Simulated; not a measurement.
# What PBE and r²SCAN cost for LiMgAu2

The system is a crystal of composition LiMgAu2. A relaxation of cell and atoms at the r²SCAN level (4 atoms, 12×12×12 k mesh) finished in 80 s, on 1 thread of an Arm Neoverse V2. Every run below took under five minutes.

Starting cell: 4 atoms, space group Fm-3m, edges of 4.569 Å, angles of 60°, 16.86 Å³ per atom. Relaxations of cell and atoms, computed with an electronic-structure code. Settings: a 12×12×12 k mesh; no spin polarisation.

| Method | Basis | Relaxed volume (Å³/atom) | Gap (eV) | Wall time | Hardware |
| --- | --- | --- | --- | --- | --- |
| PBE | PAW, 420 eV | 16.80 | none | 31 s | 1 thread, Arm Neoverse V1 |
| r²SCAN | PAW, 500 eV | 16.27 | none | 80 s | 1 thread, Arm Neoverse V2 |

No ratio is drawn from the two times, since the runs differ in hardware and settings.

The r²SCAN run was launched with `dft run input.yaml --threads 1 --pin off --max-ram 2560MiB --backend cpu --events-out ev --progress --plain --runs-dir out`.

Times are wall-clock times, each measured once on a shared host, where other jobs can slow it. The program was a development build of December 2026, and later builds may differ in speed. The results hold for the settings shown, and need not be converged.
